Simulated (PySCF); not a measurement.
# What ωB97X-D and CAM-B3LYP cost for C4H5F5S

C4H5F5S (SMILES CSCC(F)(F)C(F)(F)F) has 15 atoms, and is taken here as neutral and with spin multiplicity 1. A run at the CAM-B3LYP/def2-SVPD level (262 basis functions) finished in 28 s in PySCF, on 1 thread of an Arm Neoverse V1. Every run below took under a minute.

Neighbour distances: C–S 1.80 to 1.81 Å, C–F 1.32 to 1.35 Å, C–C 1.51 to 1.55 Å, C–H 1.10 Å. NMR calculation with field gradients and fields on a grid, run with PySCF 2.14.0 (with in-house routines). Settings: pcSseg-1 (202 functions); density fitting; continuum solvent, chloroform. ωB97X-D took 49 s on 1 thread of an Arm Neoverse V1. Result: mean C shielding 108.9 ppm, mean H shielding 28.86 ppm, HOMO–LUMO gap 11.49 eV.

The geometry is the same as above. Single point, computed with PySCF 2.14.0 (with in-house routines). Settings: def2-SVPD (262 functions); density fitting; continuum solvent, chloroform. CAM-B3LYP took 28 s on 1 thread of an Arm Neoverse V1. Result: energy −1052.09786 hartree, HOMO–LUMO gap 9.45 eV, dipole 2.60 D.

Times are wall-clock times, each measured once on a shared host, where other jobs can slow it. The results hold for the settings shown, and need not be converged.
